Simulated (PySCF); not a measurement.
# C4H7F3O: results and run times by method

C4H7F3O (SMILES COCCC(F)(F)F) has 15 atoms, and is taken here as neutral and with spin multiplicity 1. An NMR calculation at the PBE0/pcSseg-1 level (171 basis functions) finished in 25 s in PySCF, on 1 thread of an Arm Neoverse V1. Every run below took under a minute.

Neighbour distances: C–F 1.34 Å, C–O 1.39 Å, C–C 1.50 to 1.52 Å, C–H 1.10 to 1.11 Å. NMR calculation with field gradients, run with PySCF 2.14.0 (with in-house routines). Settings: pcSseg-1 (171 functions); density fitting. PBE0 took 25 s on 1 thread of an Arm Neoverse V1. Result: mean C shielding 112.5 ppm, mean H shielding 28.27 ppm, HOMO–LUMO gap 9.13 eV.

Another geometry was used too. Neighbour distances: C–F 1.34 Å, C–O 1.41 Å, C–C 1.51 to 1.53 Å, C–H 1.09 to 1.10 Å. NMR calculation with field gradients, run with PySCF 2.14.0 (with in-house routines). Settings: pcSseg-1 (171 functions); density fitting. PBE took 29 s on 1 thread of an Arm Neoverse V1. Result: mean C shielding 102.6 ppm, mean H shielding 28.29 ppm, HOMO–LUMO gap 6.64 eV.

Times are wall-clock times, each measured once on a host shared with other jobs, which makes it rough. The results hold for the settings shown, and need not be converged.
